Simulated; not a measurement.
# How long does CCSD(T) take for CH4AlBrFN?

CH4AlBrFN (SMILES C[NH][Al]([F])[Br]) has 9 atoms, and is taken here as neutral and with spin multiplicity 1. A run at the CCSD(T)/def2-TZVPP level (239 basis functions) took 2.4 min, on 4 threads of a virtual AMD Turin.

Neighbour distances include: Al–Br 2.24 Å, Al–F 1.64 Å, Al–N 1.75 Å, C–N 1.45 Å. Single points, run with an electronic-structure code. Each run used 4 threads of a virtual AMD Turin.

| Method | Basis | Energy (hartree) | Correlation energy (hartree) | HOMO–LUMO gap (eV) | Dipole (D) | Wall time | Notes |
| --- | --- | --- | --- | --- | --- | --- | --- |
| LDA | def2-TZVPP (239 functions) | −3005.89538 | – | 4.29 | – | 1.8 s |  |
| revPBE-D4 | def2-TZVPP (239 functions) | −3011.64065 | – | 4.49 | – | 2.3 s |  |
| B97M-V | def2-TZVPP (239 functions) | −3011.40147 | – | 4.97 | – | 6.5 s |  |
| r²SCAN-D4 | def2-TZVPP (239 functions) | −3011.83418 | – | 5.12 | 2.45 | 4.1 s | also forces |
| CAM-B3LYP-D4 | def2-TZVPP (239 functions) | −3012.04003 | – | 8.92 | – | 4.3 s |  |
| HSE06-D4 | def2-TZVPP (239 functions) | −3011.34149 | – | 5.83 | – | 4.4 s |  |
| PBE0-D4 | def2-TZVPP (239 functions) | −3011.35265 | – | 6.61 | – | 2.8 s |  |
| B2PLYP | def2-TZVPP (239 functions) | −3011.34092 | – | – | – | 6.0 s | 17 frozen orbitals |
| MP2 | def2-QZVPP (450 functions) | −3010.12563 | −1.35675 | – | – | 21 s | 17 frozen orbitals |
| RPA@PBE | def2-TZVPP (239 functions) | −3010.16549 | −1.52273 | – | – | 6.0 s | 17 frozen orbitals |
| CCSD(T) | def2-TZVPP (239 functions) | −3009.74354 | −1.04097 | – | – | 2.4 min | 17 frozen orbitals |

On like hardware and at like settings, B2PLYP/def2-TZVPP took about 3.4 times as long as LDA/def2-TZVPP, RPA@PBE/def2-TZVPP about 3.4 times and CCSD(T)/def2-TZVPP about 80 times. No ratio to LDA/def2-TZVPP is drawn for r²SCAN-D4/def2-TZVPP or MP2/def2-QZVPP, since the runs differ in settings.

Times are wall-clock times, each measured once on a shared host, where other jobs can slow it. The times of the program are those of a development build of December 2026. Unless noted, its times include a search for a lower state from other starts. Results belong to these settings; their convergence is not shown here.
